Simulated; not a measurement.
# The cost of calculations on GaBNH4

GaBNH4 (SMILES [NH3+][BH][Ga]) has 7 atoms, and is taken here with a charge of +1 and with spin multiplicity 3, which need not be its ground state. A run at the r²SCAN-D4/def2-SVP level (80 basis functions) needed 5.1 s, on 1 thread of an Arm Neoverse V2. Every run below took under ten seconds.

Neighbour distances: Ga–B 2.26 Å, B–N 1.57 Å, N–H 1.02 Å, B–H 1.17 Å. Single points, run with an electronic-structure code. Settings: unrestricted. Each one ran with 1 thread of an Arm Neoverse V2.
- r²SCAN-D4 (def2-SVP, 80 functions; no search from other starts): 5.1 s; energy −2006.19464 hartree
- HF (STO-3G, 32 functions): 3.3 s; energy −1981.23112 hartree

No ratio is drawn from the two times, since the runs differ in settings.

The r²SCAN-D4/def2-SVP run was launched with `dft run input.yaml --threads 1 --pin off --max-ram 2610MiB --events-out events.jsonl --progress --plain --runs-dir runs`.

Each time is the wall time of a single run on a host shared with other jobs, which makes it rough. The times of the program are those of a development build of December 2026. Unless noted, its times include a search for a lower state from other starts. Results belong to these settings; their convergence is not shown here.
